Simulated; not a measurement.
# TcHO3: results and run times by method

TcHO3 has 5 atoms, and is taken here as neutral and with spin multiplicity 1. A run at the CCSD(T)/def2-TZVPP level (163 basis functions) needed 16 s, on 4 threads of an Arm Neoverse V1, building on an earlier run.

Neighbour distances: Tc–O 1.69 Å, Tc–H 1.67 Å. Single points, computed with an electronic-structure code. Settings: no search from other starts; core potential; started from an earlier run. Each run used 4 threads of an Arm Neoverse V1.

| Method | Basis | Energy (hartree) | Correlation energy (hartree) | HOMO–LUMO gap (eV) | Dipole (D) | Wall time | Notes |
| --- | --- | --- | --- | --- | --- | --- | --- |
| PBE-D4 | def2-TZVP (139 functions) | −307.09360 | – | 3.54 | – | 0.85 s |  |
| revPBE-D4 | def2-TZVP (139 functions) | −307.29261 | – | 3.55 | – | 0.85 s |  |
| B97M-V | def2-TZVP (139 functions) | −307.18263 | – | 4.05 | – | 3.4 s |  |
| r²SCAN-D4 | def2-TZVP (139 functions) | −307.20060 | – | 3.89 | – | 1.8 s |  |
| HF | def2-TZVP (139 functions) | −305.21761 | – | 13.10 | – | 0.55 s |  |
| CAM-B3LYP-D4 | def2-TZVP (139 functions) | −307.09938 | – | 8.46 | – | 1.3 s |  |
| HSE06-D4 | def2-TZVP (139 functions) | −306.96499 | – | 5.14 | – | 1.1 s |  |
| PBE0-D4 | def2-TZVP (139 functions) | −306.97436 | – | 5.93 | 1.42 | 1.4 s | also forces |
| PBE-QIDH | def2-TZVP (139 functions) | −306.85237 | – | – | – | 2.0 s | 3 frozen orbitals |
| MP2 | def2-TZVP (139 functions) | −306.64363 | −1.42600 | – | – | 1.1 s | 3 frozen orbitals |
| RPA@PBE | def2-TZVP (139 functions) | −306.99873 | −1.85878 | – | – | 1.9 s | 3 frozen orbitals |
| CCSD(T) | def2-TZVPP (163 functions) | −306.68830 | −1.45903 | – | – | 16 s | 3 frozen orbitals |

No ratio to PBE-D4/def2-TZVP is drawn for the higher levels, because of different settings or a start from an earlier run.

The CCSD(T)/def2-TZVPP run was launched with `dft run in.yaml --threads 4 --pin off --events-out ev --progress --plain --max-ram 3916MiB`.

Times are wall-clock times, each measured once on a host shared with other jobs, which makes it rough. The times of the program are those of a development build of December 2026. Results belong to these settings; their convergence is not shown here.
